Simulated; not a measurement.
# The cost of calculations on La5Pb3

The system is a crystal of composition La5Pb3. A relaxation of cell and atoms at the r²SCAN level (16 atoms, 6×6×6 k mesh) took 4.7 min, on 4 threads of an Arm Neoverse V1. Every run below took under ten minutes.

Starting cell: 16 atoms, space group P6_3/mcm, edges of 9.590, 9.590 and 7.140 Å, angles of 90°, 90° and 120°, 35.54 Å³ per atom. Relaxations of cell and atoms, run with an electronic-structure code. Settings: a 6×6×6 k mesh; no spin polarisation.

| Method | Basis | Relaxed volume (Å³/atom) | Gap (eV) | Wall time | Hardware |
| --- | --- | --- | --- | --- | --- |
| PBE | PAW, 420 eV | 35.58 | none | 5.6 min | 1 thread, Intel Xeon 6975P-C (Granite Rapids) |
| r²SCAN | PAW, 500 eV | 35.48 | none | 4.7 min | 4 threads, Arm Neoverse V1 |

No ratio is drawn from the two times, since the runs differ in hardware and settings.

The r²SCAN run was launched with `dft run input.yaml --threads 4 --pin off --max-ram 8192MiB --backend cpu --events-out ev --progress --plain --runs-dir out`.

Each time is the wall time of a single run on a host shared with other jobs, which makes it rough. The times of the program are those of a development build of December 2026. The results hold for the settings shown, and need not be converged.
